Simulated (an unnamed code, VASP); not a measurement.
# What r²SCAN cost for Cs3AsI6

The system is a crystal of composition Cs3AsI6. A relaxation of cell and atoms at the r²SCAN+rVV10 level (10 atoms, 4×4×4 k mesh) needed 68 s in the unnamed code, on 4 threads of an Arm Neoverse V2.

Starting cell: 10 atoms, space group Fm-3m, edges of 8.937 Å, angles of 60°, 50.48 Å³ per atom. Relaxation of cell and atoms, computed with the unnamed code. Further output: fields on a grid. Settings: plane waves to 500 eV with PAW; a 4×4×4 k mesh; no spin polarisation. r²SCAN+rVV10 took 68 s on 4 threads of an Arm Neoverse V2. Result: relaxed volume 50.78 Å³/atom, gap 2.69 eV.

Starting cell: 10 atoms, space group Fm-3m, edges of 9.188 Å, angles of 60°, 54.84 Å³ per atom. Relaxation of cell and atoms, computed with VASP 6.6.1. Settings: plane waves to 500 eV with PAW (As, Cs_sv, I); a 4×4×4 k mesh; no spin polarisation. PBEsol result: relaxed volume 50.63 Å³/atom, gap 2.42 eV.

The r²SCAN+rVV10 run was launched with `dft run input.yaml --threads 4 --pin off --max-ram 4608MiB --backend cpu --events-out ev --progress --plain --runs-dir out`.

Times are wall-clock times, each measured once on a host shared with other jobs, which makes it rough. The unnamed code was a development build of December 2026, and later builds may differ in speed. Gaps are read on the k mesh, which can miss the band edges. The results hold for the settings shown, and need not be converged.
